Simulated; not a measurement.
# Timings for CClF3Si: HF and r²SCAN

CClF3Si (SMILES FC(Cl)=[Si](F)F) has 6 atoms, and is taken here as neutral and with spin multiplicity 1. A run at the r²SCAN-D4/def2-SVP level (92 basis functions) needed 2.5 s, on 1 thread of an Intel Xeon Platinum 8259CL (Cascade Lake). Every run below took under ten seconds.

Neighbour distances: C–Cl 1.74 Å, Si–F 1.59 Å, Si–C 1.80 Å, C–F 1.36 Å. Single points, computed with an electronic-structure code. Hardware for each run: 1 thread of an Intel Xeon Platinum 8259CL (Cascade Lake).
- r²SCAN-D4 (def2-SVP, 92 functions; no search from other starts): 2.5 s; energy −1086.64467 hartree, HOMO–LUMO gap 2.40 eV
- HF (STO-3G, 38 functions): 0.44 s; energy −1071.62947 hartree

No ratio is drawn from the two times, since the runs differ in settings.

The r²SCAN-D4/def2-SVP run was launched with `dft run input.yaml --threads 1 --pin off --max-ram 2610MiB --events-out events.jsonl --progress --plain --runs-dir runs`.

Each time is the wall time of a single run on a shared host, where other jobs can slow it. The times of the program are those of a development build of December 2026. Unless noted, its times include a search for a lower state from other starts. Results belong to these settings; their convergence is not shown here.
